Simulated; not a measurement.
# Timings for ScPd2Cd: PBE and r²SCAN

The system is a crystal of composition ScPd2Cd. A relaxation of cell and atoms at the r²SCAN level (4 atoms, 12×12×12 k mesh) needed 90 s, on 1 thread of an Arm Neoverse V2. Every run below took under five minutes.

Starting cell: 4 atoms, space group Fm-3m, edges of 4.613 Å, angles of 60°, 17.35 Å³ per atom. Relaxations of cell and atoms, run with an electronic-structure code. Settings: a 12×12×12 k mesh; no spin polarisation.

| Method | Basis | Relaxed volume (Å³/atom) | Gap (eV) | Wall time | Hardware |
| --- | --- | --- | --- | --- | --- |
| PBE | PAW, 420 eV | 17.70 | none | 58 s | 1 thread, Arm Neoverse V1 |
| r²SCAN | PAW, 500 eV | 17.24 | none | 90 s | 1 thread, Arm Neoverse V2 |

No cost ratio is given, since the runs differ in hardware and settings.

The r²SCAN run was launched with `dft run input.yaml --threads 1 --pin off --max-ram 2560MiB --backend cpu --events-out ev --progress --plain --runs-dir out`.

Times are wall-clock times, each measured once on a host shared with other jobs, which makes it rough. The times of the program are those of a development build of December 2026. The results hold for the settings shown, and need not be converged.
